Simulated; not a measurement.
# C2OSi at 3 levels of theory: results, times and hardware

C2OSi (SMILES [C]=C=[Si]=O) has 4 atoms, and is taken here as neutral and with spin multiplicity 1. A run at the CCSD(T)/def2-TZVPP level (135 basis functions) finished in 31 s, on 1 thread of an AMD EPYC (Zen 3). Every run below took under a minute.

Neighbour distances: Si–O 1.51 Å, Si–C 1.67 Å, C–C 1.28 Å. Single points, computed with an electronic-structure code. Each one ran with 1 thread of an AMD EPYC (Zen 3).
- PBE0 (def2-TZVPD, 157 functions; also forces): 12 s; energy −440.53128 hartree, HOMO–LUMO gap 5.37 eV, dipole 1.69 D
- CCSD(T) (def2-TZVPP, 135 functions; 8 frozen orbitals): 31 s; energy −440.09445 hartree, correlation energy −0.65867 hartree

No cost ratio is given, since the runs differ in settings.

Another geometry was used too. Neighbour distances: Si–O 1.50 Å, Si–C 1.77 Å, C–C 1.25 Å. Single point, run with an electronic-structure code. Settings: def2-SVP (60 functions); no search from other starts. r²SCAN-D4 took 3.3 s on 1 thread of an AMD EPYC (Zen 3). Result: energy −440.43154 hartree.

The CCSD(T)/def2-TZVPP run was launched with `dft run input.yaml --threads 1 --pin off --max-ram 2610MiB --events-out events.jsonl --progress --plain --runs-dir runs`.

Times are wall-clock times, each measured once on a shared host, where other jobs can slow it. The program was a development build of December 2026, and later builds may differ in speed. Unless noted, its times include a search for a lower state from other starts. Results belong to these settings; their convergence is not shown here.
